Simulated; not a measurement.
# CH10AlBSi2: results and run times by method

CH10AlBSi2 (SMILES BC([SiH3])[SiH2][AlH2]) has 15 atoms, and is taken here as neutral and with spin multiplicity 1. A run at the r²SCAN-D4/def2-SVP level (132 basis functions) took 3.6 s, on 2 threads of an Arm Neoverse V2. Every run below took under ten seconds.

Neighbour distances include: Al–Si 2.43 Å, Si–C 1.90 to 1.97 Å, B–C 1.52 Å, Si–H 1.47 to 1.49 Å. Single points, computed with an electronic-structure code. Each one ran with 2 threads of an Arm Neoverse V2.
- r²SCAN-D4 (def2-SVP, 132 functions; no search from other starts): 3.6 s; energy −889.90293 hartree
- HF (STO-3G, 47 functions): 0.24 s; energy −877.80440 hartree

No cost ratio is given, since the runs differ in settings.

The r²SCAN-D4/def2-SVP run was launched with `dft run input.yaml --threads 2 --pin off --max-ram 4350MiB --events-out events.jsonl --progress --plain --runs-dir runs`.

Each time is the wall time of a single run on a host shared with other jobs, which makes it rough. The program was a development build of December 2026, and later builds may differ in speed. Unless noted, its times include a search for a lower state from other starts. The results hold for the settings shown, and need not be converged.
